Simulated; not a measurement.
# How long does r²SCAN take for GaAlSiH3O?

GaAlSiH3O has 7 atoms, and is taken here as neutral and with spin multiplicity 2. A run at the r²SCAN-D4/def2-SVP level (97 basis functions) needed 2.0 s, on 2 threads of an Intel Xeon 6975P-C (Granite Rapids).

Neighbour distances include: Ga–O 1.82 Å, Al–Si 2.40 Å, Si–O 2.12 Å, Al–O 1.76 Å. Single points, run with an electronic-structure code. Settings: unrestricted. Each run used 2 threads of an Intel Xeon 6975P-C (Granite Rapids).

| Method | Basis | Energy (hartree) | Wall time | Notes |
| --- | --- | --- | --- | --- |
| r²SCAN-D4 | def2-SVP (97 functions) | −2533.23715 | 2.0 s | no search from other starts |
| HF | STO-3G (44 functions) | −2501.14975 | 6.0 s |  |

No ratio is drawn from the two times, since the runs differ in settings. ⟨S²⟩ of the unrestricted determinant reaches 1.77, against 0.75 for a pure spin state.

The r²SCAN-D4/def2-SVP run was launched with `dft run input.yaml --threads 2 --pin off --max-ram 4350MiB --events-out events.jsonl --progress --plain --runs-dir runs`.

Times are wall-clock times, each measured once on a shared host, where other jobs can slow it. The times of the program are those of a development build of December 2026. Unless noted, its times include a search for a lower state from other starts. Results belong to these settings; their convergence is not shown here.
